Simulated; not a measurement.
C4H9FO: results and run times by method

C4H9FO (SMILES COC(C)(C)F) has 15 atoms, and is taken here as neutral and with spin multiplicity 1. A run at the CCSD(T)/def2-SVP level (129 basis functions) finished in 30 s, on 2 threads of an Arm Neoverse V2.

Neighbour distances: C–F 1.40 Å, C–O 1.39 to 1.41 Å, C–C 1.52 Å, C–H 1.10 to 1.11 Å. Single points, computed with an electronic-structure code. Each run used 2 threads of an Arm Neoverse V2.

Method   Basis                       Energy (hartree)  Correlation energy (hartree)  Wall time  Notes
MP2      def2-TZVPP (312 functions)  −332.33284        −1.18353                      9.0 s      6 frozen orbitals
CCSD(T)  def2-SVP (129 functions)    −331.78795        −1.02619                      30 s       6 frozen orbitals

No cost ratio is given, since the runs differ in settings.

Another geometry was used too. Neighbour distances: C–F 1.38 Å, C–O 1.40 to 1.41 Å, C–C 1.53 Å, C–H 1.09 Å. Single point, run with an electronic-structure code. Settings: def2-SVP (129 functions); no search from other starts. r²SCAN-D4 took 2.3 s on 2 threads of an Arm Neoverse V2. Result: energy −332.47363 hartree.

The CCSD(T)/def2-SVP run was launched with:
    dft run input.yaml --threads 2 --pin off --max-ram 4350MiB --events-out events.jsonl --progress --plain --runs-dir runs

Times are wall-clock times, each measured once on a shared host, where other jobs can slow it. The program was a development build of December 2026, and later builds may differ in speed. Unless noted, its times include a search for a lower state from other starts. Results belong to these settings; their convergence is not shown here.
